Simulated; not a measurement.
ICl2 at 2 levels of theory: results, times and hardware

The system is a crystal of composition ICl2. A relaxation of cell and atoms at the r²SCAN level (6 atoms, 6×6×10 k mesh) took 4.5 min, on 1 thread of an Arm Neoverse V2. Every run below took under five minutes.

Starting cell: 6 atoms, space group P4_2/mnm, edges of 7.960, 7.960 and 4.351 Å, angles of 90°, 45.94 Å³ per atom. Relaxations of cell and atoms, computed with an electronic-structure code. Settings: a 6×6×10 k mesh; no spin polarisation. Hardware for each run: 1 thread of an Arm Neoverse V2.

Method      Basis        Relaxed volume (Å³/atom)  Gap (eV)  Wall time
PBE-D3(BJ)  PAW, 420 eV  42.44                     none      2.8 min
r²SCAN      PAW, 500 eV  46.12                     none      4.5 min

No cost ratio is given, since the runs differ in settings.

The r²SCAN run was launched with:
    dft run input.yaml --threads 1 --pin off --max-ram 2560MiB --backend cpu --events-out ev --progress --plain --runs-dir out

Each time is the wall time of a single run on a host shared with other jobs, which makes it rough. The times of the program are those of a development build of December 2026. The results hold for the settings shown, and need not be converged.
